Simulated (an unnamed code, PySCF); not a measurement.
# C5H4O3S: results and run times by method

C5H4O3S (SMILES O=C(O)c1ccc(S)o1) has 13 atoms, and is taken here as neutral and with spin multiplicity 1. A run at the CCSD(T)/def2-SVP level (150 basis functions) took 61 s in the unnamed code, on 4 threads of an Arm Neoverse V1.

Neighbour distances include: C–S 1.74 Å, C–O 1.21 to 1.36 Å, C–C 1.37 to 1.45 Å, S–H 1.33 Å. TDDFT calculations with polarisability, computed with PySCF 2.14.0 (with in-house routines). Settings: density fitting. Each one ran with 1 thread of an Intel Xeon Platinum 8259CL (Cascade Lake).
- KT3 (cc-pVDZ, 150 functions; 6 singlets): lowest singlet excitation 4.38 eV, HOMO–LUMO gap 3.46 eV
- PBE0 (def2-SVPD, 228 functions; 6 singlets and 2 triplets): lowest singlet excitation 4.55 eV, HOMO–LUMO gap 5.07 eV

Another geometry was used too. Neighbour distances include: C–S 1.76 Å, C–O 1.21 to 1.37 Å, C–C 1.37 to 1.46 Å, S–H 1.35 Å. Single points, computed with the unnamed code. Each run used 4 threads of an Arm Neoverse V1.
- MP2 (def2-TZVPP, 346 functions; 13 frozen orbitals): 14 s; energy −815.59865 hartree, correlation energy −1.64643 hartree
- CCSD(T) (def2-SVP, 150 functions; 13 frozen orbitals): 61 s; energy −814.73276 hartree, correlation energy −1.40608 hartree

No ratio is drawn from the two times, since the runs differ in settings.

Neighbour distances include: C–S 1.74 Å, C–O 1.21 to 1.36 Å, C–C 1.37 to 1.45 Å, S–H 1.33 Å. Single point, computed with the unnamed code. Settings: def2-SVP (150 functions); no search from other starts. r²SCAN-D4 took 2.6 s on 4 threads of an Arm Neoverse V1. Result: energy −816.12202 hartree.

The CCSD(T)/def2-SVP run was launched with `dft run input.yaml --threads 4 --pin off --max-ram 7830MiB --events-out events.jsonl --progress --plain --runs-dir runs`.

Times are wall-clock times, each measured once on a host shared with other jobs, which makes it rough. The unnamed code was a development build of December 2026, and later builds may differ in speed. Unless noted, its times include a search for a lower state from other starts. Results belong to these settings; their convergence is not shown here.
